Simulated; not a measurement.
# What PBE and CCSD(T) cost for SnNH4

SnNH4 has 6 atoms, and is taken here with a charge of +1 and with spin multiplicity 1. A run at the CCSD(T)/def2-TZVPP level (137 basis functions) needed 15 s, on 2 threads of an Arm Neoverse V2.

Neighbour distances: Sn–N 2.34 Å, Sn–H 1.76 Å, N–H 1.02 Å. Single points, computed with an electronic-structure code. Settings: def2-TZVPP (137 functions); core potential. Each one ran with 2 threads of an Arm Neoverse V2.

| Method | Energy (hartree) | Correlation energy (hartree) | HOMO–LUMO gap (eV) | Wall time | Notes |
| --- | --- | --- | --- | --- | --- |
| PBE-D4 | −271.17164 | – | – | 1.1 s |  |
| r²SCAN-D4 | −271.28714 | – | – | 2.4 s |  |
| B3LYP-D4 | −271.32881 | – | – | 1.4 s |  |
| PBE0-D4 | −271.18317 | – | 4.29 | 1.3 s |  |
| ωB97M-V | −271.16237 | – | – | 4.5 s |  |
| CCSD(T) | −270.49113 | −0.55088 | – | 15 s | 5 frozen orbitals |

With matching settings and hardware, r²SCAN-D4 took about 2.2 times as long as PBE-D4, ωB97M-V about 4.2 times and CCSD(T) about 14 times.

The CCSD(T) run was launched with `dft run in.yaml --threads 2 --pin off --events-out ev --progress --plain --max-ram 4352MiB`.

Each time is the wall time of a single run on a shared host, where other jobs can slow it. The program was a development build of December 2026, and later builds may differ in speed. Unless noted, its times include a search for a lower state from other starts. Results belong to these settings; their convergence is not shown here.
